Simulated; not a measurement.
# How long does CCSD(T) take for CH4BNNa?

CH4BNNa has 8 atoms, and is taken here with a charge of +1 and with spin multiplicity 1. A run at the CCSD(T)/def2-TZVPP level (181 basis functions) took 62 s, on 2 threads of an Arm Neoverse V1.

Neighbour distances include: Na–C 2.51 Å, Na–B 2.77 Å, C–N 1.50 Å, B–N 1.56 Å. Single points, run with an electronic-structure code. Settings: def2-TZVPP (181 functions). Each run used 2 threads of an Arm Neoverse V1.

| Method | Energy (hartree) | Correlation energy (hartree) | HOMO–LUMO gap (eV) | Wall time | Notes |
| --- | --- | --- | --- | --- | --- |
| PBE-D4 | −281.93304 | – | – | 2.8 s |  |
| r²SCAN-D4 | −282.10635 | – | – | 5.5 s |  |
| B3LYP-D4 | −282.23363 | – | – | 3.7 s |  |
| PBE0-D4 | −281.96169 | – | 5.83 | 3.4 s |  |
| ωB97M-V | −282.13934 | – | – | 11 s |  |
| CCSD(T) | −281.69385 | −0.69371 | – | 62 s | 4 frozen orbitals |

At the same numerical settings on the same kind of machine, r²SCAN-D4 took about 2.0 times as long as PBE-D4, ωB97M-V about 3.9 times and CCSD(T) about 22 times.

The CCSD(T) run was launched with `dft run in.yaml --threads 2 --pin off --events-out ev --progress --plain --max-ram 4352MiB`.

Each time is the wall time of a single run on a shared host, where other jobs can slow it. The program was a development build of December 2026, and later builds may differ in speed. Unless noted, its times include a search for a lower state from other starts. The results hold for the settings shown, and need not be converged.
